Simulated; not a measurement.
# CH5FSi at 6 levels of theory: results, times and hardware

CH5FSi has 8 atoms, and is taken here as neutral and with spin multiplicity 1. A run at the CCSD(T)/def2-TZVPP level (174 basis functions) finished in 28 s, on 2 threads of an Arm Neoverse V1.

Neighbour distances: Si–C 1.72 Å, F–H 0.94 Å, C–H 1.09 Å, H–H 0.76 Å. No bond of normal length joins HF, CH2Si and H2, which come within 2.04 Å. Single points, computed with an electronic-structure code. Settings: def2-TZVPP (174 functions). Each one ran with 2 threads of an Arm Neoverse V1.

| Method | Energy (hartree) | Correlation energy (hartree) | HOMO–LUMO gap (eV) | Wall time | Notes |
| --- | --- | --- | --- | --- | --- |
| PBE-D4 | −430.11028 | – | – | 1.6 s |  |
| r²SCAN-D4 | −430.30896 | – | – | 2.8 s |  |
| B3LYP-D4 | −430.44738 | – | – | 2.0 s |  |
| PBE0-D4 | −430.13794 | – | 4.89 | 2.0 s |  |
| ωB97M-V | −430.33143 | – | – | 7.0 s |  |
| CCSD(T) | −429.72412 | −0.63036 | – | 28 s | 7 frozen orbitals |

At the same numerical settings on the same kind of machine, r²SCAN-D4 took about 1.8 times as long as PBE-D4, ωB97M-V about 4.5 times and CCSD(T) about 18 times.

The CCSD(T) run was launched with `dft run in.yaml --threads 2 --pin off --events-out ev --progress --plain --max-ram 4352MiB`.

Times are wall-clock times, each measured once on a host shared with other jobs, which makes it rough. The program was a development build of December 2026, and later builds may differ in speed. Unless noted, its times include a search for a lower state from other starts. Results belong to these settings; their convergence is not shown here.
